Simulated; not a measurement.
How long does CCSD(T) take for CHBrSi?

CHBrSi has 4 atoms, and is taken here as neutral and with spin multiplicity 1. A run at the CCSD(T)/def2-TZVPP level (135 basis functions) took 15 s, on 2 threads of an Arm Neoverse V2.

Neighbour distances: Si–Br 2.60 Å, C–Br 1.98 Å, Si–C 1.70 Å, C–H 1.08 Å. Single points, computed with an electronic-structure code. Settings: def2-TZVPP (135 functions). Each run used 2 threads of an Arm Neoverse V2.

Method     Energy (hartree)  Correlation energy (hartree)  HOMO–LUMO gap (eV)  Wall time  Notes
PBE-D4     −2901.71378       –                             –                   1.2 s
r²SCAN-D4  −2902.22238       –                             –                   2.6 s
B3LYP-D4   −2902.34434       –                             –                   1.8 s
PBE0-D4    −2901.82465       –                             4.23                1.6 s
ωB97M-V    −2902.11629       –                             –                   6.0 s
CCSD(T)    −2900.30704       −0.58232                      –                   15 s       15 frozen orbitals

With matching settings and hardware, r²SCAN-D4 took about 2.1 times as long as PBE-D4, ωB97M-V about 4.8 times and CCSD(T) about 12 times.

The CCSD(T) run was launched with:
    dft run in.yaml --threads 2 --pin off --events-out ev --progress --plain --max-ram 4352MiB

Each time is the wall time of a single run on a shared host, where other jobs can slow it. The program was a development build of December 2026, and later builds may differ in speed. Unless noted, its times include a search for a lower state from other starts. The results hold for the settings shown, and need not be converged.
